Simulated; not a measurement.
# Timings for C2H14AlNO3Si2: PBE, CCSD(T) and more

C2H14AlNO3Si2 has 23 atoms, and is taken here as neutral and with spin multiplicity 1. A run at the CCSD(T)/def2-TZVPPD level (613 basis functions) needed 52 s, on one NVIDIA H100 GPU and 11 threads of an AMD EPYC 7R13 (Zen 3). Every run below took under a minute.

Neighbour distances include: Si–O 1.61 Å, Al–O 1.71 Å, Al–N 1.99 Å, C–N 1.47 Å. Single points, run with an electronic-structure code.

| Method | Basis | Energy (hartree) | Correlation energy (hartree) | Wall time | Hardware | Notes |
| --- | --- | --- | --- | --- | --- | --- |
| BLYP-D4 | def2-TZVPPD (613 functions) | −1186.88162 | – | 2.0 s | 1 × NVIDIA H100 + 11 threads, AMD EPYC 7R13 (Zen 3) |  |
| PBE-D4 | def2-TZVPPD (613 functions) | −1186.09393 | – | 2.0 s | 1 × NVIDIA H100 + 11 threads, AMD EPYC 7R13 (Zen 3) |  |
| B97M-V | def2-TZVPPD (613 functions) | −1186.68080 | – | 3.1 s | 1 × NVIDIA H100 + 11 threads, AMD EPYC 7R13 (Zen 3) |  |
| r²SCAN-D4 | def2-TZVPPD (613 functions) | −1186.69672 | – | 2.2 s | 1 × NVIDIA H100 + 11 threads, AMD EPYC 7R13 (Zen 3) |  |
| HF | STO-3G (71 functions) | −1168.64328 | – | 0.25 s | 11 threads, AMD EPYC 7R13 (Zen 3) |  |
| B3LYP-D4 | def2-TZVPPD (613 functions) | −1187.07546 | – | 2.4 s | 1 × NVIDIA H100 + 11 threads, AMD EPYC 7R13 (Zen 3) |  |
| HSE06-D4 | def2-TZVPPD (613 functions) | −1186.16362 | – | 2.3 s | 1 × NVIDIA H100 + 11 threads, AMD EPYC 7R13 (Zen 3) |  |
| ωB97M-V | def2-TZVPPD (613 functions) | −1186.75857 | – | 3.2 s | 1 × NVIDIA H100 + 11 threads, AMD EPYC 7R13 (Zen 3) |  |
| B2PLYP | def2-TZVPPD (613 functions) | −1186.34493 | – | 3.7 s | 1 × NVIDIA H100 + 11 threads, AMD EPYC 7R13 (Zen 3) | 21 frozen orbitals |
| MP2 | def2-QZVPPD (1077 functions) | −1185.00424 | −1.74054 | 5.5 s | 1 × NVIDIA H100 + 11 threads, AMD EPYC 7R13 (Zen 3) | 21 frozen orbitals |
| CCSD(T) | def2-TZVPPD (613 functions) | −1184.98669 | −1.76617 | 52 s | 1 × NVIDIA H100 + 11 threads, AMD EPYC 7R13 (Zen 3) | 21 frozen orbitals |

No ratio to PBE-D4/def2-TZVPPD is drawn for the higher levels, because of different settings or a GPU on a shared host.

The CCSD(T)/def2-TZVPPD run was launched with `dft run in.yaml --threads 11 --pin off --events-out ev --progress --plain --max-ram 120832MiB --backend cuda --devices 0, --max-vram 75GiB`.

Each time is the wall time of a single run on a host shared with other jobs, which makes it rough. The times of the program are those of a development build of December 2026. Unless noted, its times include a search for a lower state from other starts. Results belong to these settings; their convergence is not shown here.
